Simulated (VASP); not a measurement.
# What PBE and r²SCAN cost for B18N17

The system is a supercell of composition B18N17 with a charge of +2 per cell. A run at the r²SCAN level (35 atoms, 3×3×3 k mesh) took 3.7 min in VASP, on one NVIDIA H100 GPU and 4 MPI ranks on an AMD EPYC 7R13 (Zen 3). Every run below took under ten minutes.

Cell: 35 atoms, edges of 7.505, 7.505 and 7.369 Å, angles of 90°, 90° and 120°, 10.27 Å³ per atom. Single points with forces, stress and populations, computed with VASP 6.6.1. Settings: a 3×3×3 k mesh; spin-polarised.
- PBE (plane waves to 520 eV with PAW (B, N)): 7.9 min with 1 MPI rank on an Intel Xeon 6975P-C (Granite Rapids); no gap, largest force 0.006 eV/Å, net moment 0.10 μB
- r²SCAN (plane waves to 580 eV with PAW (B, N); also field gradients): 3.7 min on one NVIDIA H100 GPU and 4 MPI ranks on an AMD EPYC 7R13 (Zen 3); no gap, largest force 0.294 eV/Å, net moment 0.12 μB

No cost ratio is given, since the runs differ in hardware and settings. The time of r²SCAN includes a first step with PBE, which took 2.0 min. A busy host probably lengthened the run of r²SCAN.

Each step of the r²SCAN run was launched with `mpirun -np 4 vasp_std > vasp.out`.

Times are wall-clock times, each measured once on a shared host, where other jobs can slow it. Other jobs may have used the GPU too. The results hold for the settings shown, and need not be converged.
